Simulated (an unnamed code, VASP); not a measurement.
# The cost of calculations on CsO3I

The system is a crystal of composition CsO3I. A run at the HSE06 level (5 atoms, 4×4×4 k mesh) finished in 34 min in VASP, with 1 MPI rank on an Intel Xeon Platinum 8559C (Emerald Rapids).

Starting cell: 5 atoms, space group R3m, edges of 4.654 Å, angles of 90°, 20.16 Å³ per atom. Relaxation of cell and atoms, run with the unnamed code. Settings: plane waves to 420 eV with PAW; a 4×4×4 k mesh; no spin polarisation; PBE. Result: relaxed volume 22.18 Å³/atom, gap 3.19 eV.

Another cell: 5 atoms, space group R3m, edges of 4.688 Å, angles of 90°, 20.60 Å³ per atom. Single point with forces, stress and fields on a grid, computed with VASP 6.6.1. Settings: plane waves to 520 eV with PAW (Cs_sv, I, O); a 4×4×4 k mesh; no spin polarisation. HSE06 took 34 min with 1 MPI rank on an Intel Xeon Platinum 8559C (Emerald Rapids). Result: gap 4.28 eV, pressure −1.0 GPa, largest force 0.732 eV/Å.

The forces show that the atoms are well away from equilibrium. The time of HSE06 includes a first step with PBE, which took 18 s.

Each step of the HSE06 run was launched with `mpirun -np 1 vasp_std > vasp.out`.

Times are wall-clock times, each measured once on a host shared with other jobs, which makes it rough. Gaps are read on the k mesh, which can miss the band edges. Results belong to these settings; their convergence is not shown here.
